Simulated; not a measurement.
# How long does CCSD(T) take for C2F4?

C2F4 has 6 atoms, and is taken here as neutral and with spin multiplicity 1. A run at the CCSD(T)/def2-SVP level (84 basis functions) took 1.5 s, on 8 threads of an Arm Neoverse V2. Every run below took under ten seconds.

Neighbour distances: C–F 1.30 to 1.34 Å, C–C 1.55 Å. Single points, run with an electronic-structure code. Settings: def2-SVP (84 functions). Each run used 8 threads of an Arm Neoverse V2.

| Method | Energy (hartree) | Correlation energy (hartree) | Wall time | Notes |
| --- | --- | --- | --- | --- |
| BLYP | −475.03322 | – | 0.28 s |  |
| PBE | −474.62486 | – | 0.28 s |  |
| r²SCAN | −474.87238 | – | 0.64 s |  |
| HF | −472.98715 | – | 0.22 s |  |
| B3LYP | −475.07991 | – | 0.36 s |  |
| CAM-B3LYP | −474.95815 | – | 0.42 s |  |
| PBE0-D4 | −474.62241 | – | 0.34 s |  |
| B2PLYP | −474.71287 | – | 0.52 s | 6 frozen orbitals |
| MP2 | −473.94890 | −0.96176 | 0.24 s | 6 frozen orbitals |
| RPA@PBE | −474.35583 | −1.43406 | 0.70 s | 6 frozen orbitals |
| CCSD(T) | −473.99634 | −1.00919 | 1.5 s | 6 frozen orbitals |

No ratio to PBE is drawn for the higher levels, because of different settings or a very short run. MP2 gives 95 % of the correlation energy of CCSD(T).

The CCSD(T) run was launched with `dft run molecule.yaml --threads 8 --pin off --max-ram 17400MiB --events-out events.jsonl --progress --plain --runs-dir runs`.

Each time is the wall time of a single run on a shared host, where other jobs can slow it. The program was a development build of December 2026, and later builds may differ in speed. Unless noted, its times include a search for a lower state from other starts. The results hold for the settings shown, and need not be converged.
